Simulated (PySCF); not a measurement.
# GaH5S at 2 levels of theory: results, times and hardware

The system is GaH5S in a periodic box. A run at the G₀W₀@PBE0 level (7 atoms, 1×1×1 k mesh) needed 23 s in PySCF, on 2 threads of an Intel Xeon at 2.7 GHz, building on an earlier run. Every run below took under a minute.

Cell: 7 atoms, edges of 12.000, 13.000 and 12.000 Å, angles of 90°. Single points, computed with PySCF 2.14.0. Settings: Gaussian basis def2-svp (all-electron); a 1×1×1 k mesh; no spin polarisation; integrals read from an earlier run. Each run used 2 threads of an Intel Xeon at 2.7 GHz.

| Method | Gap (eV) | Correlation energy (eV/atom) | Wall time | Notes |
| --- | --- | --- | --- | --- |
| RPA@PBE | – | −2.406 | 28 s | 14 frozen bands; time includes a second solve with a finite-size correction |
| G₀W₀@PBE0 | 11.81 | – | 23 s | 14 frozen bands |

No cost ratio is given, because of a start from an earlier run. The 11.81 eV of G₀W₀@PBE0 is a quasiparticle gap; its starting point has 7.53 eV.

The G₀W₀@PBE0 run was launched with `OMP_NUM_THREADS=2 python -u run.py > log`.

Each time is the wall time of a single run on a shared host, where other jobs can slow it. Gaps lie between the cell's highest filled and lowest empty level on the k mesh. The results hold for the settings shown, and need not be converged.
